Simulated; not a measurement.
# How long does CCSD(T) take for C2H4MgSi?

C2H4MgSi (SMILES C=[Si]=[CH][MgH]) has 8 atoms, and is taken here as neutral and with spin multiplicity 1. A run at the CCSD(T)/def2-TZVPP level (192 basis functions) needed 67 s, on 2 threads of an Arm Neoverse V1.

Neighbour distances: Si–C 1.68 to 1.70 Å, Mg–C 2.04 Å, Mg–H 1.70 Å, C–H 1.08 to 1.09 Å. Single points, computed with an electronic-structure code. Settings: def2-TZVPP (192 functions). Each one ran with 2 threads of an Arm Neoverse V1.
- PBE-D4: 2.2 s; energy −567.72635 hartree
- r²SCAN-D4: 4.7 s; energy −567.99875 hartree
- B3LYP-D4: 2.8 s; energy −568.15663 hartree
- PBE0-D4: 2.9 s; energy −567.77428 hartree, HOMO–LUMO gap 4.89 eV
- ωB97M-V: 10 s; energy −568.02585 hartree
- CCSD(T) (8 frozen orbitals): 67 s; energy −567.21595 hartree, correlation energy −0.71416 hartree

With matching settings and hardware, r²SCAN-D4 took about 2.1 times as long as PBE-D4, ωB97M-V about 4.4 times and CCSD(T) about 30 times.

The CCSD(T) run was launched with `dft run in.yaml --threads 2 --pin off --events-out ev --progress --plain --max-ram 4352MiB`.

Times are wall-clock times, each measured once on a shared host, where other jobs can slow it. The program was a development build of December 2026, and later builds may differ in speed. Unless noted, its times include a search for a lower state from other starts. The results hold for the settings shown, and need not be converged.
